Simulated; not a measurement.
InSi2H4: results and run times by method

InSi2H4 (SMILES [H].[SiH][In][SiH2]) has 7 atoms, and is taken here as neutral and with spin multiplicity 2. A run at the r²SCAN-D4/def2-SVP level (82 basis functions) finished in 2.7 s, on 1 thread of an AMD EPYC 9R45 (Zen 5). Every run below took under ten seconds.

Neighbour distances: In–Si 2.79 to 2.80 Å, Si–H 1.48 to 1.51 Å. No bond of normal length joins InSi2H3 and H, which come within 2.26 Å. Single points, computed with an electronic-structure code. Settings: unrestricted. Hardware for each run: 1 thread of an AMD EPYC 9R45 (Zen 5).

Method     Basis                    Energy (hartree)  Wall time  Notes
r²SCAN-D4  def2-SVP (82 functions)  −771.18547        2.7 s      no search from other starts; core potential
HF         STO-3G (49 functions)    −6256.13811       4.5 s

No ratio is drawn from the two times, since the runs differ in settings. ⟨S²⟩ of the unrestricted determinant reaches 1.57, against 0.75 for a pure spin state.

The r²SCAN-D4/def2-SVP run was launched with:
    dft run input.yaml --threads 1 --pin off --max-ram 2610MiB --events-out events.jsonl --progress --plain --runs-dir runs

Times are wall-clock times, each measured once on a host shared with other jobs, which makes it rough. The times of the program are those of a development build of December 2026. Unless noted, its times include a search for a lower state from other starts. Results belong to these settings; their convergence is not shown here.
